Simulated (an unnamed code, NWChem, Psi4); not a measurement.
Timings for BHF2: PBE, CCSD(T) and more

BHF2 (SMILES FBF) has 4 atoms, and is taken here as neutral and with spin multiplicity 1. A run at the CCSD(T)/def2-TZVPP level (107 basis functions) needed 1.8 s in the unnamed code, on 4 threads of an Intel Xeon Platinum 8375C (Ice Lake).

Neighbour distances: B–F 1.31 Å, B–H 1.19 Å. The geometry need not be a minimum. Single points, run with the unnamed code.

Method     Basis                       Energy (hartree)  Correlation energy (hartree)  HOMO–LUMO gap (eV)  Wall time  Hardware                                               Notes
BLYP-D4    def2-TZVPP (107 functions)  −225.32731        –                             –                   0.45 s     4 threads, Intel Xeon Platinum 8375C (Ice Lake)
PBE-D4     def2-TZVPP (107 functions)  −225.11556        –                             –                   0.40 s     4 threads, Intel Xeon Platinum 8375C (Ice Lake)
B97M-V     def2-TZVPP (107 functions)  −225.28660        –                             –                   1.2 s      4 threads, Intel Xeon Platinum 8375C (Ice Lake)
r²SCAN-D4  def2-TZVPP (107 functions)  −225.24950        –                             –                   0.75 s     4 threads, Intel Xeon Platinum 8375C (Ice Lake)
HF         def2-TZVPP (107 functions)  −224.36610        –                             18.12               3.3 s      1 thread, Intel Xeon Platinum 8175M (Skylake)
B3LYP-D4   def2-TZVPP (107 functions)  −225.35876        –                             –                   0.40 s     4 threads, Intel Xeon Platinum 8375C (Ice Lake)
PBE0-D4    def2-TZVPP (107 functions)  −225.12169        –                             10.54               0.40 s     4 threads, Intel Xeon Platinum 8375C (Ice Lake)
ωB97M-V    def2-TZVPP (107 functions)  −225.28978        –                             –                   1.7 s      4 threads, Intel Xeon Platinum 8375C (Ice Lake)
B2PLYP     def2-TZVPP (107 functions)  −225.22328        –                             –                   0.95 s     4 threads, Intel Xeon Platinum 8375C (Ice Lake)        3 frozen orbitals
MP2        def2-TZVPP (107 functions)  −224.96162        −0.59552                      –                   3.9 s      1 thread, Intel Xeon Platinum 8175M (Skylake)          3 frozen orbitals
RPA@PBE    def2-TZVPP (107 functions)  −225.24039        −0.90957                      –                   0.75 s     4 threads, Intel Xeon Platinum 8375C (Ice Lake)        3 frozen orbitals
CCSD(T)    def2-TZVPP (107 functions)  −224.98644        −0.62034                      –                   1.8 s      4 threads, Intel Xeon Platinum 8375C (Ice Lake)        3 frozen orbitals
CCSDT      STO-3G (16 functions)       −221.23741        −0.10282                      –                   0.20 s     1 thread, Intel Xeon Platinum 8488C (Sapphire Rapids)  3 frozen orbitals
CCSDT(Q)   STO-3G (16 functions)       −221.23751        −0.10292                      –                   0.22 s     1 thread, Intel Xeon Platinum 8488C (Sapphire Rapids)  3 frozen orbitals
CCSDTQ     STO-3G (16 functions)       −221.23741        −0.10281                      –                   5.1 s      1 thread, Intel Xeon Platinum 8488C (Sapphire Rapids)  3 frozen orbitals
full CI    STO-3G (16 functions)       −221.23733        –                             –                   1.4 s      1 thread, Intel Xeon Platinum 8488C (Sapphire Rapids)  3 frozen orbitals

On like hardware and at like settings, ωB97M-V/def2-TZVPP took about 1.4 times as long as B97M-V/def2-TZVPP, and CCSD(T)/def2-TZVPP about 1.5 times. No ratio to B97M-V/def2-TZVPP is drawn for the other higher levels, because of different hardware or settings or a very short run. MP2/def2-TZVPP gives 96 % of the correlation energy of CCSD(T)/def2-TZVPP.

Neighbour distances at the start: B–F 1.31 Å, B–H 1.19 Å. Geometry optimisations, run with the unnamed code.

Method     Basis                       Energy (hartree)  Correlation energy (hartree)  Dipole (D)  Wall time  Hardware                                              Notes
PBE-D4     def2-TZVPP (107 functions)  −225.11589        –                             0.81        10 s       2 threads, Intel Xeon Platinum 8259CL (Cascade Lake)
r²SCAN-D4  def2-TZVPP (107 functions)  −225.24952        –                             0.85        15 s       2 threads, Intel Xeon Platinum 8259CL (Cascade Lake)
B3LYP-D4   def2-TZVPP (107 functions)  −225.35881        –                             0.92        11 s       2 threads, Intel Xeon Platinum 8259CL (Cascade Lake)
B2PLYP     def2-TZVPP (107 functions)  −225.22334        –                             –           24 s       2 threads, Intel Xeon Platinum 8259CL (Cascade Lake)  3 frozen orbitals
MP2        def2-TZVPP (107 functions)  −224.96172        −0.59595                      –           13 s       2 threads, Intel Xeon Platinum 8259CL (Cascade Lake)  3 frozen orbitals
CCSD(T)    cc-pV(T+d)Z                 −224.97844        −0.62465                      –           67 s       4 threads, Intel Xeon Platinum 8259CL (Cascade Lake)  3 frozen orbitals

No ratio to PBE-D4/def2-TZVPP is drawn for the higher levels, because of different hardware or settings or possibly different numbers of steps.

Neighbour distances: B–F 1.31 Å, B–H 1.19 Å. Single points, run with Psi4 1.11. Settings: def2-TZVPP (107 functions).

Method   Energy (hartree)  Correlation energy (hartree)  HOMO–LUMO gap (eV)  Dipole (D)  Hardware                                               Notes
PBE      −225.11448        –                             7.74                0.76        1 thread, Intel Xeon Platinum 8488C (Sapphire Rapids)
r²SCAN   −225.24925        –                             8.63                0.82        1 thread, AMD EPYC 9R45 (Zen 5)                        also forces
HF       −224.36610        –                             18.12               1.14        1 thread, Intel Xeon Platinum 8259CL (Cascade Lake)
ωB97X-V  −225.27420        –                             15.36               0.90        1 thread, Intel Xeon Platinum 8488C (Sapphire Rapids)
B2PLYP   −225.22329        –                             –                   –           1 thread, Intel Xeon Platinum 8259CL (Cascade Lake)    3 frozen orbitals; density fitting for correlation
MP2      −224.96162        −0.59552                      –                   –           1 thread, Intel Xeon Platinum 8259CL (Cascade Lake)    3 frozen orbitals
MP3      −224.96291        −0.59681                      –                   –           1 thread, Intel Xeon Platinum 8488C (Sapphire Rapids)  3 frozen orbitals
CCSD(T)  −224.98644        −0.62034                      –                   –           1 thread, Intel Xeon Platinum 8488C (Sapphire Rapids)  3 frozen orbitals

No ratio to PBE is drawn for the higher levels, because of different hardware or settings or possibly different loads on the hosts. MP2 gives 96 % of the correlation energy of CCSD(T).

The geometry is the same as just above. Single points, run with NWChem 7.3.0.

Method   Basis                       Energy (hartree)  Correlation energy (hartree)  HOMO–LUMO gap (eV)  Dipole (D)  Hardware                                               Notes
PBE      def2-TZVPP (107 functions)  −225.11448        –                             –                   0.76        1 thread, Intel Xeon Platinum 8259CL (Cascade Lake)    also forces
r²SCAN   def2-TZVPP (107 functions)  −225.24924        –                             8.63                0.82        1 thread, AMD EPYC 7R43 (Zen 3)                        also forces
HF       def2-TZVPP (107 functions)  −224.36610        –                             18.12               1.14        1 thread, Intel Xeon Platinum 8488C (Sapphire Rapids)  also forces
PBE0     def2-TZVPP (107 functions)  −225.12082        –                             10.54               0.89        1 thread, AMD EPYC 7R43 (Zen 3)                        also forces
B2PLYP   def2-TZVPP (107 functions)  −225.22328        –                             –                   –           1 thread, AMD EPYC 7R43 (Zen 3)                        3 frozen orbitals
MP2      def2-TZVPP (107 functions)  −224.96162        −0.59552                      –                   –           1 thread, Intel Xeon Platinum 8488C (Sapphire Rapids)  3 frozen orbitals; also forces
MP3      MINI (16 functions)         −222.80885        −0.07166                      –                   –           1 thread, AMD EPYC 7B13 (Zen 3)
CCSD(T)  def2-TZVPP (107 functions)  −224.98644        −0.62034                      –                   –           1 thread, Intel Xeon Platinum 8259CL (Cascade Lake)    3 frozen orbitals

MP2/def2-TZVPP gives 96 % of the correlation energy of CCSD(T)/def2-TZVPP.

The CCSD(T)/def2-TZVPP (unnamed code) run was launched with:
    dft run in.yaml --threads 4 --pin off --events-out ev --progress --plain --max-ram 9574MiB

Each time is the wall time of a single run on a host shared with other jobs, which makes it rough. The times of the unnamed code are those of a development build of December 2026. Unless noted, its times include a search for a lower state from other starts. Results belong to these settings; their convergence is not shown here.
